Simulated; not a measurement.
# How long does HSE06 take for C30O?

The system is a supercell of composition C30O with a charge of +1 per cell. A run at the HSE06 level (31 atoms, 1×1×1 shifted k mesh) finished in 21 s, on 8 threads of an Arm Neoverse V1, building on an earlier run. Every run below took under a minute.

Cell: 31 atoms, edges of 6.186 Å, angles of 109.5°, 5.88 Å³ per atom. Single points with forces, computed with an electronic-structure code. Settings: a 1×1×1 shifted k mesh; spin-polarised; total moment held. Hardware for each run: 8 threads of an Arm Neoverse V1.

| Method | Basis | Gap (eV) | Largest force (eV/Å) | Net moment (μB) | Wall time | Notes |
| --- | --- | --- | --- | --- | --- | --- |
| PBE | PAW (an earlier set), 550 eV | 0.47 | 0.009 | 1.00 | 3.0 s |  |
| r²SCAN | PAW (an earlier set), 500 eV | 1.42 | 0.196 | 1.00 | 4.8 s |  |
| HSE06 | PAW (an earlier set), 420 eV | 2.14 | 0.516 | 1.00 | 21 s | started from an earlier run; also populations, field gradients and analysis of states |

No ratio to PBE is drawn for r²SCAN or HSE06, since the runs differ in settings. At one k point in this cell, the results of HSE06 may be off.

The HSE06 run was launched with `dft run input.yaml --threads 8 --pin off --max-ram 18841MiB --backend cpu --events-out ev --progress --plain --runs-dir out`.

Times are wall-clock times, each measured once on a host shared with other jobs, which makes it rough. The times of the program are those of a development build of December 2026. With spin, its times can include a search for a lower state. Gaps lie between the cell's highest filled and lowest empty level on the k mesh. The 1×1×1 mesh is coarse, and a denser one would cost more. Results belong to these settings; their convergence is not shown here.
